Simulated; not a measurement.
The cost of calculations on BNH5OCl3

BNH5OCl3 has 11 atoms, and is taken here as neutral and with spin multiplicity 1. A run at the CCSD(T)/def2-TZVPP level (289 basis functions) finished in 3.2 min, on 8 threads of an Arm Neoverse V2.

Neighbour distances include: B–Cl 1.76 to 1.78 Å, B–N 1.38 Å, Cl–H 1.33 Å, O–H 0.96 to 0.97 Å. No bond of normal length joins BNH2Cl2, HCl and H2O, which come within 1.66 Å. The geometry need not be a minimum. Single points, computed with an electronic-structure code. Hardware for each run: 8 threads of an Arm Neoverse V2.

Method     Basis                       Energy (hartree)  Correlation energy (hartree)  HOMO–LUMO gap (eV)  Wall time  Notes
BLYP-D4    def2-TZVPP (289 functions)  −1538.66516       –                             –                   1.4 s
PBE-D4     def2-TZVPP (289 functions)  −1537.96035       –                             –                   1.2 s
B97M-V     def2-TZVPP (289 functions)  −1538.32480       –                             –                   5.0 s
r²SCAN-D4  def2-TZVPP (289 functions)  −1538.53138       –                             –                   2.5 s
HF         STO-3G (47 functions)       −1518.70361       –                             –                   0.10 s
B3LYP-D4   def2-TZVPP (289 functions)  −1538.77232       –                             –                   1.9 s
PBE0-D4    def2-TZVPP (289 functions)  −1538.07870       –                             8.61                2.1 s
ωB97M-V    def2-TZVPP (289 functions)  −1538.57471       –                             –                   4.9 s
B2PLYP     def2-TZVPP (289 functions)  −1538.19709       –                             –                   3.2 s      18 frozen orbitals
MP2        def2-QZVPP (531 functions)  −1536.97871       −1.26913                      –                   14 s       18 frozen orbitals
RPA@PBE    def2-TZVPP (289 functions)  −1537.47103       −1.87323                      –                   3.4 s      18 frozen orbitals
CCSD(T)    def2-TZVPP (289 functions)  −1536.94067       −1.27649                      –                   3.2 min    18 frozen orbitals

At the same numerical settings on the same kind of machine, B2PLYP/def2-TZVPP took about 2.6 times as long as PBE-D4/def2-TZVPP, RPA@PBE/def2-TZVPP about 2.7 times and CCSD(T)/def2-TZVPP about 150 times. No ratio to PBE-D4/def2-TZVPP is drawn for MP2/def2-QZVPP, since the runs differ in settings.

The CCSD(T)/def2-TZVPP run was launched with:
    dft run in.yaml --threads 8 --pin off --events-out ev --progress --plain --max-ram 19148MiB

Each time is the wall time of a single run on a host shared with other jobs, which makes it rough. The times of the program are those of a development build of December 2026. Unless noted, its times include a search for a lower state from other starts. Results belong to these settings; their convergence is not shown here.
